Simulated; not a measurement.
# Timings for C3H3In: PBE0 and CCSD(T)

C3H3In (SMILES C=[C]1[CH-][In+]1) has 7 atoms, and is taken here as neutral and with spin multiplicity 1. A run at the CCSD(T)/def2-TZVP level (161 basis functions) needed 14 s, on 2 threads of an AMD EPYC 9B45 (Zen 5).

Neighbour distances: In–C 2.36 to 2.52 Å, C–C 1.29 to 1.35 Å, C–H 1.09 Å. Single points, computed with an electronic-structure code. Settings: core potential. Each one ran with 2 threads of an AMD EPYC 9B45 (Zen 5).

| Method | Basis | Energy (hartree) | Correlation energy (hartree) | HOMO–LUMO gap (eV) | Dipole (D) | Wall time | Notes |
| --- | --- | --- | --- | --- | --- | --- | --- |
| PBE0 | def2-TZVPD (194 functions) | −306.10095 | – | 4.72 | 0.96 | 2.0 s | also forces |
| CCSD(T) | def2-TZVP (161 functions) | −305.32896 | −0.78781 | – | – | 14 s | 7 frozen orbitals |

No ratio is drawn from the two times, since the runs differ in settings.

The CCSD(T)/def2-TZVP run was launched with `dft run input.yaml --threads 2 --pin off --max-ram 4350MiB --events-out events.jsonl --progress --plain --runs-dir runs`.

Each time is the wall time of a single run on a shared host, where other jobs can slow it. The times of the program are those of a development build of December 2026. Unless noted, its times include a search for a lower state from other starts. The results hold for the settings shown, and need not be converged.
